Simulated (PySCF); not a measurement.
What ωB97X and B97-2 cost for C2HAlF

C2HAlF (SMILES C#CF.[Al+]) has 5 atoms, and is taken here with a charge of +1 and with spin multiplicity 1. A run at the B97-2/def2-TZVP level (136 basis functions) finished in 2.1 s in PySCF, on 1 thread of an Arm Neoverse V1.

Neighbour distances: C–F 1.30 Å, C–C 1.20 Å, C–H 1.08 Å. No bond of normal length joins C2HF and Al, which come within 2.47 Å. Single points, computed with PySCF 2.14.0 (with in-house routines). Settings: def2-TZVP (136 functions); density fitting. Hardware for each run: 1 thread of an Arm Neoverse V1.

Method        Energy (hartree)  HOMO–LUMO gap (eV)  Wall time
B97-2         −418.71485        4.45                2.1 s
ωB97X-D3(BJ)  −418.81404        9.26                2.4 s

No ratio is drawn from the two times, because of a very short run.

Times are wall-clock times, each measured once on a host shared with other jobs, which makes it rough. The results hold for the settings shown, and need not be converged.
